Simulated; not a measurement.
# C4H8N2Ni at 8 levels of theory: results, times and hardware

C4H8N2Ni has 15 atoms, and is taken here as neutral and with spin multiplicity 1. A run at the CCSD(T)/def2-SVP level (155 basis functions) needed 1.7 min, on 4 threads of an Arm Neoverse V1, building on an earlier run.

Neighbour distances: Ni–C 1.78 Å, C–N 1.18 to 1.40 Å, Ni–H 1.57 Å, C–H 1.10 Å. Single points, computed with an electronic-structure code. Settings: no search from other starts; started from an earlier run. Each one ran with 4 threads of an Arm Neoverse V1.

| Method | Basis | Energy (hartree) | Correlation energy (hartree) | HOMO–LUMO gap (eV) | Dipole (D) | Wall time | Notes |
| --- | --- | --- | --- | --- | --- | --- | --- |
| BLYP-D4 | def2-TZVP (279 functions) | −1775.17819 | – | 2.66 | – | 4.0 s |  |
| PBE-D4 | def2-TZVP (279 functions) | −1774.60061 | – | 2.64 | 3.31 | 4.8 s | also forces |
| r²SCAN-D4 | def2-TZVP (279 functions) | −1774.98179 | – | 2.86 | – | 8.5 s |  |
| HF | def2-TZVP (279 functions) | −1771.73024 | – | 10.29 | – | 6.0 s |  |
| CAM-B3LYP-D4 | def2-TZVP (279 functions) | −1775.08236 | – | 7.43 | – | 8.0 s |  |
| PBE0-D4 | def2-TZVP (279 functions) | −1774.56173 | – | 5.05 | – | 9.0 s |  |
| MP2 | def2-TZVP (279 functions) | −1773.73318 | −2.00292 | – | – | 11 s | 11 frozen orbitals |
| CCSD(T) | def2-SVP (155 functions) | −1772.71774 | −1.49826 | – | – | 1.7 min | 11 frozen orbitals |

No ratio to PBE-D4/def2-TZVP is drawn for the higher levels, since the runs differ in settings.

The CCSD(T)/def2-SVP run was launched with `dft run in.yaml --threads 4 --pin off --events-out ev --progress --plain --max-ram 4787MiB`.

Times are wall-clock times, each measured once on a host shared with other jobs, which makes it rough. The times of the program are those of a development build of December 2026. The results hold for the settings shown, and need not be converged.
